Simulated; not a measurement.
The cost of calculations on AlH3SF2

AlH3SF2 has 7 atoms, and is taken here as neutral and with spin multiplicity 1. A run at the CCSD(T)/def2-TZVPP level (188 basis functions) took 36 s, on 2 threads of an Intel Xeon Platinum 8375C (Ice Lake).

Neighbour distances: Al–S 2.16 Å, Al–F 1.64 Å, S–H 1.35 Å, H–H 0.76 Å. No bond of normal length joins AlHSF2 and H2, which come within 2.24 Å. The geometry need not be a minimum. Single points, run with an electronic-structure code. Each run used 2 threads of an Intel Xeon Platinum 8375C (Ice Lake).

Method     Basis                       Energy (hartree)  Correlation energy (hartree)  HOMO–LUMO gap (eV)  Wall time  Notes
BLYP-D4    def2-TZVPP (188 functions)  −842.39601        –                             –                   1.6 s
PBE-D4     def2-TZVPP (188 functions)  −841.90075        –                             –                   1.6 s
B97M-V     def2-TZVPP (188 functions)  −842.16940        –                             –                   6.5 s
r²SCAN-D4  def2-TZVPP (188 functions)  −842.27020        –                             –                   2.8 s
HF         STO-3G (31 functions)       −830.07389        –                             –                   0.20 s
B3LYP-D4   def2-TZVPP (188 functions)  −842.45556        –                             –                   2.5 s
PBE0-D4    def2-TZVPP (188 functions)  −841.95691        –                             7.76                2.2 s
ωB97M-V    def2-TZVPP (188 functions)  −842.31040        –                             –                   6.5 s
PBE-QIDH   def2-TZVPP (188 functions)  −841.76385        –                             –                   3.9 s      12 frozen orbitals
MP2        def2-QZVPP (344 functions)  −841.25219        −0.85723                      –                   15 s       12 frozen orbitals
RPA@PBE    def2-TZVPP (188 functions)  −841.54852        −1.23637                      –                   3.2 s      12 frozen orbitals
CCSD(T)    def2-TZVPP (188 functions)  −841.20093        −0.83534                      –                   36 s       12 frozen orbitals

At the same numerical settings on the same kind of machine, PBE-QIDH/def2-TZVPP took about 2.4 times as long as PBE-D4/def2-TZVPP, RPA@PBE/def2-TZVPP about 1.9 times and CCSD(T)/def2-TZVPP about 22 times. No ratio to PBE-D4/def2-TZVPP is drawn for MP2/def2-QZVPP, since the runs differ in settings.

The CCSD(T)/def2-TZVPP run was launched with:
    dft run in.yaml --threads 2 --pin off --events-out ev --progress --plain --max-ram 4352MiB

Each time is the wall time of a single run on a shared host, where other jobs can slow it. The program was a development build of December 2026, and later builds may differ in speed. Unless noted, its times include a search for a lower state from other starts. Results belong to these settings; their convergence is not shown here.
